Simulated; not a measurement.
What r²SCAN and CCSD(T) cost for C5H7F2NO

C5H7F2NO (SMILES O=C1CC(C(F)F)CN1) has 16 atoms, and is taken here as neutral and with spin multiplicity 1. A run at the CCSD(T)/def2-SVP level (161 basis functions) needed 83 s, on 4 threads of an Arm Neoverse V1. Every run below took under five minutes.

Neighbour distances include: C–F 1.37 Å, C–O 1.22 Å, C–N 1.38 to 1.45 Å, C–C 1.52 to 1.55 Å. Single points, run with an electronic-structure code. Each one ran with 4 threads of an Arm Neoverse V1.

Method   Basis                       Energy (hartree)  Correlation energy (hartree)  HOMO–LUMO gap (eV)  Dipole (D)  Wall time  Notes
PBE0     def2-SVPD (245 functions)   −523.52504        –                             7.74                3.31        8.1 s      also forces
MP2      def2-TZVPP (377 functions)  −523.58688        −1.74740                      –                   –           14 s       9 frozen orbitals
CCSD(T)  def2-SVP (161 functions)    −522.70452        −1.47999                      –                   –           83 s       9 frozen orbitals

No ratio to PBE0/def2-SVPD is drawn for MP2/def2-TZVPP or CCSD(T)/def2-SVP, since the runs differ in settings.

Another geometry was used too. Neighbour distances include: C–F 1.35 to 1.36 Å, C–O 1.20 Å, C–N 1.35 to 1.44 Å, C–C 1.53 to 1.54 Å. Single point, computed with an electronic-structure code. Settings: def2-SVP (161 functions); no search from other starts. r²SCAN-D4 took 4.8 s on 2 threads of an Arm Neoverse V2. Result: energy −523.77651 hartree, HOMO–LUMO gap 5.97 eV.

The CCSD(T)/def2-SVP run was launched with:
    dft run input.yaml --threads 4 --pin off --max-ram 7830MiB --events-out events.jsonl --progress --plain --runs-dir runs

Each time is the wall time of a single run on a host shared with other jobs, which makes it rough. The times of the program are those of a development build of December 2026. Unless noted, its times include a search for a lower state from other starts. Results belong to these settings; their convergence is not shown here.
